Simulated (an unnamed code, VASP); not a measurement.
# Timings for ScSi11N16: PBE, HSE06 and more

The system is a supercell of composition ScSi11N16. A run at the HSE06 level (28 atoms, 1×1×1 shifted k mesh) needed 33 s in the unnamed code, on 8 threads of an Arm Neoverse V2, building on an earlier run.

Cell: 28 atoms, edges of 7.663, 7.663 and 5.852 Å, angles of 90°, 90° and 120°, 10.63 Å³ per atom. Single points with forces, run with the unnamed code. Settings: a 1×1×1 shifted k mesh; spin-polarised; total moment held. Each run used 8 threads of an Arm Neoverse V2.

| Method | Basis | Gap (eV) | Largest force (eV/Å) | Net moment (μB) | Wall time | Notes |
| --- | --- | --- | --- | --- | --- | --- |
| PBE | PAW (an earlier set), 550 eV | 0.21 | 0.021 | 1.00 | 4.5 s |  |
| r²SCAN | PAW (an earlier set), 500 eV | 0.27 | 0.265 | 1.00 | 10 s |  |
| HSE06 | PAW (an earlier set), 420 eV | 0.92 | 0.503 | 1.00 | 33 s | started from an earlier run; also populations, field gradients and analysis of states |

No ratio to PBE is drawn for r²SCAN or HSE06, since the runs differ in settings. At one k point in this cell, the results of HSE06 may be off.

Cell: 28 atoms, edges of 7.663, 7.663 and 5.852 Å, angles of 90°, 90° and 120°, 10.63 Å³ per atom. Its atoms' positions may differ from those above. Single points with forces, stress and populations, run with VASP 6.6.1. Settings: plane waves to 520 eV with PAW (N, Sc_sv, Si); a 1×1×1 shifted k mesh; spin-polarised; symmetry off; total moment held. Each one ran with one NVIDIA H100 GPU and 1 MPI rank on an AMD EPYC 7R13 (Zen 3).

| Method | Pressure (GPa) | Largest force (eV/Å) | Net moment (μB) | Notes |
| --- | --- | --- | --- | --- |
| PBE | 12.4 | 9.878 | 1.00 | also fields on a grid |
| PBE0 | 5.9 | 10.336 | 1.00 | PRECFOCK = Fast |

The forces show that the atoms are well away from equilibrium.

The HSE06 run was launched with `dft run input.yaml --threads 8 --pin off --max-ram 19783MiB --backend cpu --events-out ev --progress --plain --runs-dir out`.

Times are wall-clock times, each measured once on a shared host, where other jobs can slow it. Other jobs may have used the GPU too. The unnamed code was a development build of December 2026, and later builds may differ in speed. With spin, its times can include a search for a lower state. Gaps lie between the cell's highest filled and lowest empty level on the k mesh. The 1×1×1 mesh is coarse, and a denser one would cost more. Results belong to these settings; their convergence is not shown here.
